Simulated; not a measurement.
# The cost of calculations on C2H5Br4NW

C2H5Br4NW has 13 atoms, and is taken here as neutral and with spin multiplicity 3, which need not be its ground state. A run at the MP2/def2-SVP level (227 basis functions) needed 51 s, on 2 threads of an AMD EPYC 7R13 (Zen 3), building on an earlier run. Every run below took under a minute.

Neighbour distances include: W–Br 2.52 Å, W–N 1.72 Å, C–N 1.42 Å, C–C 1.53 Å. Single points, run with an electronic-structure code. Settings: unrestricted; no search from other starts; core potential; started from an earlier run.
- PBE-D4 (def2-TZVP, 355 functions): 13 s on one NVIDIA H100 GPU and 2 threads of an AMD EPYC 7R13 (Zen 3); energy −10496.28906 hartree
- B97M-V (def2-TZVP, 355 functions): 23 s on one NVIDIA H100 GPU and 2 threads of an AMD EPYC 7R13 (Zen 3); energy −10496.07505 hartree
- r²SCAN-D4 (def2-TZVP, 355 functions): 18 s on one NVIDIA H100 GPU and 2 threads of an AMD EPYC 7R13 (Zen 3); energy −10497.84879 hartree
- PBE0-D4 (def2-TZVP, 355 functions): 16 s on one NVIDIA H100 GPU and 2 threads of an AMD EPYC 7R13 (Zen 3); energy −10496.58329 hartree
- PBE-QIDH (def2-TZVP, 355 functions; 39 frozen orbitals): 19 s on one NVIDIA H100 GPU and 2 threads of an AMD EPYC 7R13 (Zen 3); energy −10495.17219 hartree
- MP2 (def2-SVP, 227 functions; 39 frozen orbitals): 51 s on 2 threads of an AMD EPYC 7R13 (Zen 3); energy −10489.61195 hartree, correlation energy −1.69816 hartree

No ratio to PBE-D4/def2-TZVP is drawn for the higher levels, because of different hardware or settings or a start from an earlier run. ⟨S²⟩ of the unrestricted determinant reaches 2.41, against 2.00 for a pure spin state. A busy host probably lengthened several of these runs.

The MP2/def2-SVP run was launched with `dft run in.yaml --threads 2 --pin off --events-out ev --progress --plain --max-ram 32768MiB --backend cpu`.

Each time is the wall time of a single run on a host shared with other jobs, which makes it rough. Other jobs may have used the GPU too. The program was a development build of December 2026, and later builds may differ in speed. The results hold for the settings shown, and need not be converged.
